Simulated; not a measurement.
# Cd36Se35: results and run times by method

The system is a supercell of composition Cd36Se35. A run at the HSE06 level (71 atoms, 1×1×1 shifted k mesh) finished in 49 s, on one NVIDIA H100 GPU and 4 threads of an AMD EPYC 7R13 (Zen 3).

Cell: 71 atoms, edges of 13.021, 13.021 and 14.156 Å, angles of 90°, 90° and 120°, 29.27 Å³ per atom. Single points with forces, run with an electronic-structure code. Settings: a 1×1×1 shifted k mesh; no spin polarisation. Each one ran with one NVIDIA H100 GPU and 4 threads of an AMD EPYC 7R13 (Zen 3).

| Method | Basis | Gap (eV) | Largest force (eV/Å) | Wall time |
| --- | --- | --- | --- | --- |
| r²SCAN | PAW (an earlier set), 500 eV | 2.11 | 0.054 | 3.9 s |
| HSE06 | PAW (an earlier set), 420 eV | 2.54 | 0.183 | 49 s |

No cost ratio is given, since the runs differ in settings.

Times are wall-clock times, each measured once on a host shared with other jobs, which makes it rough. Other jobs may have used the GPU too. The times of the program are those of a development build of December 2026. Gaps lie between the cell's highest filled and lowest empty level on the k mesh. Results belong to these settings; their convergence is not shown here.
